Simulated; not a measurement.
# What PBE and RPA@PBE cost for Zn6H18O6

Zn6H18O6 has 30 atoms, and is taken here as neutral and with spin multiplicity 1. A run at the RPA@PBE/def2-TZVP level (582 basis functions) needed 17 s, on one NVIDIA H100 GPU and 2 threads of an AMD EPYC 7R13 (Zen 3), building on an earlier run.

Neighbour distances: Zn–O 2.05 to 2.14 Å, Zn–H 1.56 Å, O–H 0.98 Å, H–H 0.77 Å. No bond of normal length joins Zn6H12O6, H2, H2 and H2, which come within 2.19 Å. Single points, run with an electronic-structure code. Settings: def2-TZVP (582 functions); no search from other starts; started from an earlier run. Each run used one NVIDIA H100 GPU and 2 threads of an AMD EPYC 7R13 (Zen 3).
- PBE-D4 (density fitting; also forces): 5.5 s; energy −11136.86306 hartree, HOMO–LUMO gap 4.86 eV, dipole 0.17 D
- r²SCAN-D4 (density fitting; also forces): 7.0 s; energy −11138.69259 hartree, HOMO–LUMO gap 5.46 eV, dipole 0.13 D
- PBE0-D4 (density fitting): 4.7 s; energy −11136.98848 hartree, HOMO–LUMO gap 7.00 eV
- MP2 (60 frozen orbitals): 15 s; energy −11131.01097 hartree, correlation energy −4.15215 hartree
- RPA@PBE (60 frozen orbitals): 17 s; energy −11132.28248 hartree, correlation energy −5.76616 hartree

No ratio to PBE-D4 is drawn for the higher levels, because of different settings or a start from an earlier run.

The RPA@PBE run was launched with `dft run in.yaml --threads 2 --pin off --events-out ev --progress --plain --max-ram 32768MiB --backend cuda --devices 0, --max-vram 18GiB`.

Times are wall-clock times, each measured once on a host shared with other jobs, which makes it rough. Other jobs may have used the GPU too. The times of the program are those of a development build of December 2026. Results belong to these settings; their convergence is not shown here.
